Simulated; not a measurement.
# What PBE and CCSD(T) cost for CH7N2

CH7N2 has 10 atoms, and is taken here as neutral and with spin multiplicity 2. A run at the CCSD(T)/def2-TZVPP level (191 basis functions) took 93 s, on 4 threads of a virtual AMD Turin.

Neighbour distances: C–N 1.38 Å, N–H 1.01 to 1.02 Å, C–H 1.08 Å. No bond of normal length joins NH3 and CH4N, which come within 2.11 Å. Single points, computed with an electronic-structure code. Settings: unrestricted. Hardware for each run: 4 threads of a virtual AMD Turin.

| Method | Basis | Energy (hartree) | Correlation energy (hartree) | Wall time | Notes |
| --- | --- | --- | --- | --- | --- |
| LDA | def2-TZVPP (191 functions) | −150.50970 | – | 1.4 s |  |
| PBE-D4 | def2-TZVPP (191 functions) | −151.63901 | – | 2.2 s |  |
| B97M-V | def2-TZVPP (191 functions) | −151.80652 | – | 6.0 s |  |
| r²SCAN-D4 | def2-TZVPP (191 functions) | −151.74197 | – | 3.1 s |  |
| HF | STO-3G (22 functions) | −148.85436 | – | 0.20 s |  |
| B3LYP-D4 | def2-TZVPP (191 functions) | −151.84863 | – | 2.3 s |  |
| PBE0-D4 | def2-TZVPP (191 functions) | −151.65315 | – | 2.6 s |  |
| ωB97M-V | def2-TZVPP (191 functions) | −151.74822 | – | 5.5 s |  |
| B2PLYP | def2-TZVPP (191 functions) | −151.70038 | – | 4.0 s | 3 frozen orbitals |
| MP2 | def2-QZVPP (381 functions) | −151.51765 | −0.65096 | 13 s | 3 frozen orbitals |
| RPA@PBE | def2-TZVPP (191 functions) | −151.84517 | −1.01615 | 5.0 s | 3 frozen orbitals |
| CCSD(T) | def2-TZVPP (191 functions) | −151.52516 | −0.66639 | 93 s | 3 frozen orbitals |

No ratio to PBE-D4/def2-TZVPP is drawn for the higher levels, because of different settings or searches for a lower state.

The CCSD(T)/def2-TZVPP run was launched with `dft run in.yaml --threads 4 --pin off --events-out ev --progress --plain --max-ram 9574MiB`.

Times are wall-clock times, each measured once on a host shared with other jobs, which makes it rough. The program was a development build of December 2026, and later builds may differ in speed. Unless noted, its times include a search for a lower state from other starts. Results belong to these settings; their convergence is not shown here.
